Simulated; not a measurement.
# Timings for GaNSeF2: r²SCAN, PBE0 and more

GaNSeF2 (SMILES [F][Ga]([F])[N]=[Se]) has 5 atoms, and is taken here as neutral and with spin multiplicity 1. A run at the PBE0/def2-TZVPD level (228 basis functions) finished in 14 s, on 2 threads of an Arm Neoverse V2. Every run below took under a minute.

Neighbour distances: N–Se 1.62 Å, Ga–F 1.79 to 1.80 Å, Ga–N 2.06 Å. Single points, run with an electronic-structure code. Hardware for each run: 2 threads of an Arm Neoverse V2.

| Method | Basis | Energy (hartree) | Wall time | Notes |
| --- | --- | --- | --- | --- |
| r²SCAN-D4 | def2-SVP (106 functions) | −4579.97797 | 2.4 s | no search from other starts |
| HF | STO-3G (51 functions) | −4524.14198 | 0.75 s |  |

No ratio is drawn from the two times, since the runs differ in settings.

Another geometry was used too. Neighbour distances: N–Se 1.72 Å, Ga–F 1.75 to 1.76 Å, Ga–N 1.83 Å. Single point, run with an electronic-structure code. Settings: def2-TZVPD (228 functions). PBE0 took 14 s on 2 threads of an Arm Neoverse V2. Result: energy −4580.18490 hartree.

The PBE0/def2-TZVPD run was launched with `dft run input.yaml --threads 2 --pin off --max-ram 4350MiB --events-out events.jsonl --progress --plain --runs-dir runs`.

Each time is the wall time of a single run on a shared host, where other jobs can slow it. The program was a development build of December 2026, and later builds may differ in speed. Unless noted, its times include a search for a lower state from other starts. The results hold for the settings shown, and need not be converged.
